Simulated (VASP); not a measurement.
How long does r²SCAN take for CsRb3?

The system is a crystal of composition CsRb3. A run at the r²SCAN-D3(BJ) level (4 atoms, 5×5×5 k mesh) took 4.7 min in VASP, with 1 MPI rank on an Intel Xeon (Emerald Rapids). Every run below took under five minutes.

Cell: 4 atoms, space group Pm-3m, edges of 7.392 Å, angles of 90°, 100.98 Å³ per atom. Single points, run with VASP 6.6.1. Settings: no spin polarisation.

Method         Basis                       k mesh  Gap (eV)  Pressure (GPa)  Wall time  Hardware                                                 Notes
LDA            PAW (Cs_sv, Rb_sv), 500 eV  6×6×6   none      −0.5            2.8 min    1 MPI rank, Intel Xeon Platinum 8481C (Sapphire Rapids)
PBEsol         PAW (Cs_sv, Rb_sv), 500 eV  4×4×4   none      −0.2            73 s       1 MPI rank, Intel Xeon
r²SCAN-D3(BJ)  PAW (Cs_sv, Rb_sv), 550 eV  5×5×5   none      0.0             4.7 min    1 MPI rank, Intel Xeon (Emerald Rapids)                  also fields on a grid

No ratio to LDA is drawn for r²SCAN-D3(BJ), since the runs differ in hardware and settings. The time of r²SCAN-D3(BJ) includes a first step with PBE, which took 52 s.

Each step of the r²SCAN-D3(BJ) run was launched with:
    mpirun -np 1 vasp_std > vasp.out

Each time is the wall time of a single run on a host shared with other jobs, which makes it rough. Results belong to these settings; their convergence is not shown here.
